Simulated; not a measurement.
# C2H10B2O2 at 2 levels of theory: results, times and hardware

C2H10B2O2 (SMILES C[BH-]1[OH+][BH2-][O+]1C) has 16 atoms, and is taken here as neutral and with spin multiplicity 1. A run at the r²SCAN-D4/def2-SVP level (134 basis functions) needed 2.3 s, on 2 threads of an Arm Neoverse V2.

Neighbour distances include: C–O 1.40 Å, B–O 1.54 to 1.56 Å, B–C 1.61 Å, O–H 0.96 Å. Single points, run with an electronic-structure code. Each one ran with 2 threads of an Arm Neoverse V2.

| Method | Basis | Energy (hartree) | HOMO–LUMO gap (eV) | Wall time | Notes |
| --- | --- | --- | --- | --- | --- |
| r²SCAN-D4 | def2-SVP (134 functions) | −282.07850 | 7.38 | 2.3 s | no search from other starts |
| HF | STO-3G (40 functions) | −277.23223 | – | 0.20 s |  |

No ratio is drawn from the two times, since the runs differ in settings.

The r²SCAN-D4/def2-SVP run was launched with `dft run input.yaml --threads 2 --pin off --max-ram 6090MiB --events-out events.jsonl --progress --plain --runs-dir runs`.

Times are wall-clock times, each measured once on a shared host, where other jobs can slow it. The program was a development build of December 2026, and later builds may differ in speed. Unless noted, its times include a search for a lower state from other starts. Results belong to these settings; their convergence is not shown here.
